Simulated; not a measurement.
# The cost of calculations on C2HFIn

C2HFIn (SMILES [C-]#[C][InH][F]) has 5 atoms, and is taken here with a charge of −1 and with spin multiplicity 1. A run at the CCSD(T)/def2-SVPD level (103 basis functions) finished in 20 s, on 1 thread of an Arm Neoverse V1. Every run below took under a minute.

Neighbour distances: In–F 2.04 Å, In–C 2.02 Å, C–C 1.27 Å, In–H 1.73 Å. Single points, computed with an electronic-structure code. Settings: core potential. Each run used 1 thread of an Arm Neoverse V1.
- PBE0 (def2-TZVPD, 179 functions; also forces): 8.1 s; energy −366.63401 hartree, HOMO–LUMO gap 4.43 eV
- MP2 (def2-TZVPPD, 187 functions; 7 frozen orbitals): 6.6 s; energy −365.83730 hartree, correlation energy −0.84954 hartree
- CCSD(T) (def2-SVPD, 103 functions; 7 frozen orbitals): 20 s; energy −365.37752 hartree, correlation energy −0.60159 hartree

No ratio to PBE0/def2-TZVPD is drawn for MP2/def2-TZVPPD or CCSD(T)/def2-SVPD, since the runs differ in settings.

Another geometry was used too. Neighbour distances: In–F 2.17 Å, In–C 2.22 Å, C–C 1.20 Å, In–H 2.04 Å. Single point, computed with an electronic-structure code. Settings: def2-SVPD (103 functions); no search from other starts; core potential. r²SCAN-D4 took 3.3 s on 1 thread of an Arm Neoverse V1. Result: energy −366.56137 hartree.

The CCSD(T)/def2-SVPD run was launched with `dft run input.yaml --threads 1 --pin off --max-ram 2610MiB --events-out events.jsonl --progress --plain --runs-dir runs`.

Times are wall-clock times, each measured once on a host shared with other jobs, which makes it rough. The times of the program are those of a development build of December 2026. Unless noted, its times include a search for a lower state from other starts. The results hold for the settings shown, and need not be converged.
